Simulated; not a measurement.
# Timings for Mg63BiO64: PBEsol and HSE06

The system is a supercell of composition Mg63BiO64 with a charge of +2 per cell. A run at the HSE06 level (128 atoms, 1×1×1 shifted k mesh) took 1.9 min, on one NVIDIA GB300 GPU and 8 threads of an Arm Neoverse V2. Every run below took under five minutes.

Cell: 128 atoms, edges of 11.920 Å, angles of 60°, 9.36 Å³ per atom. Single point with forces, populations and analysis of states, run with an electronic-structure code. Settings: plane waves to 420 eV with PAW; a 1×1×1 shifted k mesh; spin-polarised; symmetry off. HSE06 took 1.9 min on one NVIDIA GB300 GPU and 8 threads of an Arm Neoverse V2. Result: gap 1.38 eV, largest force 0.301 eV/Å, net moment 1.00 μB.

Starting cell: 128 atoms, edges of 11.920 Å, angles of 60°, 9.36 Å³ per atom. Its atoms' positions may differ from those above. Relaxation of the atoms, run with an electronic-structure code. Further output: populations. Settings: plane waves to 420 eV with PAW; a 1×1×1 shifted k mesh; spin-polarised; symmetry off. PBEsol took 11 s on one NVIDIA GB300 GPU and 8 threads of an Arm Neoverse V2. Result: gap 0.34 eV, net moment 1.00 μB.

The HSE06 run was launched with `dft run in.yaml --threads 8 --pin off --max-ram 118750MiB --runs-dir r --events-out ev --progress --plain --backend cuda --devices 0,`.

Times are wall-clock times, each measured once on a shared host, where other jobs can slow it. Other jobs may have used the GPU too. The times of the program are those of a development build of December 2026. With spin, its times can include a search for a lower state. Gaps lie between the cell's highest filled and lowest empty level on the k mesh. Results belong to these settings; their convergence is not shown here.
